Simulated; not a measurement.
Timings for CH6BCl2NO: PBE and PBE0

CH6BCl2NO has 12 atoms, and is taken here as neutral and with spin multiplicity 1. A geometry optimisation at the PBE0-D4/6-31G* level (110 basis functions) took 2.0 min, on 4 threads of an Arm Neoverse N1.

Neighbour distances at the start include: B–Cl 1.76 to 1.77 Å, C–O 1.41 Å, B–N 1.47 Å, O–H 0.97 Å. No bond of normal length joins BNH2Cl2 and CH4O, which come within 2.32 Å. Geometry optimisation, computed with an electronic-structure code. Settings: 6-31G* (110 functions); unrestricted. PBE0-D4 took 2.0 min on 4 threads of an Arm Neoverse N1. Result: energy −1116.49706 hartree, dipole 3.99 D.

Neighbour distances at the start include: B–Cl 1.77 to 1.78 Å, C–O 1.43 Å, B–N 1.48 Å, O–H 0.99 Å. No bond of normal length joins BNH2Cl2 and CH4O, which come within 2.26 Å. Geometry optimisation, computed with an electronic-structure code. Settings: 6-31G* (110 functions). PBE-D4 took 20 s on 4 threads of an Arm Neoverse V2. Result: energy −1116.40202 hartree, dipole 3.92 D.

The PBE0-D4 run was launched with:
    dft run input.yaml --threads 4 --pin off --max-ram 5120MiB --backend cpu --events-out ev --progress --plain --runs-dir out

Times are wall-clock times, each measured once on a shared host, where other jobs can slow it. The times of the program are those of a development build of December 2026. Unless noted, its times include a search for a lower state from other starts. The results hold for the settings shown, and need not be converged.
